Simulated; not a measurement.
# How long does B3LYP take for Si3H10?

Si3H10 has 13 atoms, and is taken here as neutral and with spin multiplicity 1. A geometry optimisation at the B3LYP-D4/def2-SVP level (104 basis functions) finished in 37 s, on 2 threads of an Arm Neoverse V1.

Neighbour distances at the start: Si–Si 2.26 to 2.36 Å, Si–H 1.49 to 1.50 Å, H–H 0.72 Å. No bond of normal length joins Si3H8 and H2, which come within 2.12 Å. Geometry optimisation, run with an electronic-structure code. Settings: def2-SVP (104 functions). B3LYP-D4 took 37 s on 2 threads of an Arm Neoverse V1. Result: energy −874.24923 hartree, dipole 0.08 D.

Neighbour distances at the start: Si–Si 2.26 to 2.36 Å, Si–H 1.50 to 1.51 Å, H–H 0.71 Å. No bond of normal length joins Si3H8 and H2, which come within 2.46 Å. Geometry optimisation, computed with an electronic-structure code. Settings: 6-31G* (77 functions). PBE took 37 s on 1 thread of an Arm Neoverse V2. Result: energy −873.90487 hartree, dipole 0.03 D.

The B3LYP-D4/def2-SVP run was launched with `dft run input.yaml --threads 2 --pin off --max-ram 3072MiB --backend cpu --events-out ev --progress --plain --runs-dir out`.

Each time is the wall time of a single run on a host shared with other jobs, which makes it rough. The times of the program are those of a development build of December 2026. Unless noted, its times include a search for a lower state from other starts. The results hold for the settings shown, and need not be converged.
